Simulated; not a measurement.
# Timings for ZnSi2NH7O: r²SCAN and PBE0

ZnSi2NH7O (SMILES [OH][Zn][N]([SiH3])[SiH3]) has 12 atoms, and is taken here as neutral and with spin multiplicity 3, which need not be its ground state. A run at the PBE0/def2-SVPD level (181 basis functions) took 26 s, on 2 threads of an Arm Neoverse V1.

Neighbour distances include: Zn–O 1.77 Å, Zn–N 1.83 Å, Si–N 1.74 Å, Si–H 1.50 Å. Single point, computed with an electronic-structure code. Settings: def2-SVPD (181 functions); unrestricted. PBE0 took 26 s on 2 threads of an Arm Neoverse V1. Result: energy −2491.29862 hartree.

Another geometry was used too. Neighbour distances include: Zn–O 1.71 Å, Zn–N 1.84 Å, Si–N 1.73 to 1.74 Å, Si–H 1.46 to 1.47 Å. Single point, computed with an electronic-structure code. Settings: def2-SVP (130 functions); unrestricted; no search from other starts. r²SCAN-D4 took 7.2 s on 2 threads of an Arm Neoverse V1. Result: energy −2491.79120 hartree.

The PBE0/def2-SVPD run was launched with `dft run input.yaml --threads 2 --pin off --max-ram 6090MiB --events-out events.jsonl --progress --plain --runs-dir runs`.

Times are wall-clock times, each measured once on a host shared with other jobs, which makes it rough. The times of the program are those of a development build of December 2026. Unless noted, its times include a search for a lower state from other starts. Results belong to these settings; their convergence is not shown here.
